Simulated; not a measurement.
# Timings for BSi2H7O: LDA, CCSD(T) and more

BSi2H7O (SMILES [SiH3]BO[SiH3]) has 11 atoms, and is taken here as neutral and with spin multiplicity 1. A run at the CCSD(T)/def2-TZVPP level (244 basis functions) took 9.7 min, on 2 threads of an Arm Neoverse V2. Every run below took under ten minutes.

Neighbour distances include: Si–O 1.66 Å, B–Si 2.03 Å, B–O 1.35 Å, Si–H 1.48 to 1.49 Å. Single points, computed with an electronic-structure code. Hardware for each run: 2 threads of an Arm Neoverse V2.

| Method | Basis | Energy (hartree) | Correlation energy (hartree) | HOMO–LUMO gap (eV) | Dipole (D) | Wall time | Notes |
| --- | --- | --- | --- | --- | --- | --- | --- |
| LDA | def2-TZVPP (244 functions) | −680.16628 | – | 3.99 | – | 1.9 s |  |
| revPBE-D4 | def2-TZVPP (244 functions) | −683.23815 | – | 4.21 | – | 2.9 s |  |
| B97M-V | def2-TZVPP (244 functions) | −683.21755 | – | 4.70 | – | 14 s |  |
| r²SCAN-D4 | def2-TZVPP (244 functions) | −683.26566 | – | 4.69 | 1.63 | 7.0 s | also forces |
| BHLYP-D4 | def2-TZVPP (244 functions) | −683.34403 | – | 8.64 | – | 4.6 s |  |
| HSE06-D4 | def2-TZVPP (244 functions) | −682.99293 | – | 5.60 | – | 4.8 s |  |
| PBE0-D4 | def2-TZVPP (244 functions) | −683.01266 | – | 6.39 | – | 4.3 s |  |
| B2PLYP | def2-TZVPP (244 functions) | −683.05723 | – | – | – | 7.5 s | 12 frozen orbitals |
| MP2 | def2-QZVPP (464 functions) | −682.27176 | −0.63035 | – | – | 32 s | 12 frozen orbitals |
| RPA@PBE | def2-TZVPP (244 functions) | −682.62732 | −1.06837 | – | – | 8.0 s | 12 frozen orbitals |
| CCSD(T) | def2-TZVPP (244 functions) | −682.28290 | −0.66509 | – | – | 9.7 min | 12 frozen orbitals |

With matching settings and hardware, B2PLYP/def2-TZVPP took about 4.1 times as long as LDA/def2-TZVPP, RPA@PBE/def2-TZVPP about 4.3 times and CCSD(T)/def2-TZVPP about 310 times. No ratio to LDA/def2-TZVPP is drawn for r²SCAN-D4/def2-TZVPP or MP2/def2-QZVPP, since the runs differ in settings.

The CCSD(T)/def2-TZVPP run was launched with `dft run in.yaml --threads 2 --pin off --events-out ev --progress --plain --max-ram 4352MiB`.

Times are wall-clock times, each measured once on a host shared with other jobs, which makes it rough. The times of the program are those of a development build of December 2026. Unless noted, its times include a search for a lower state from other starts. Results belong to these settings; their convergence is not shown here.
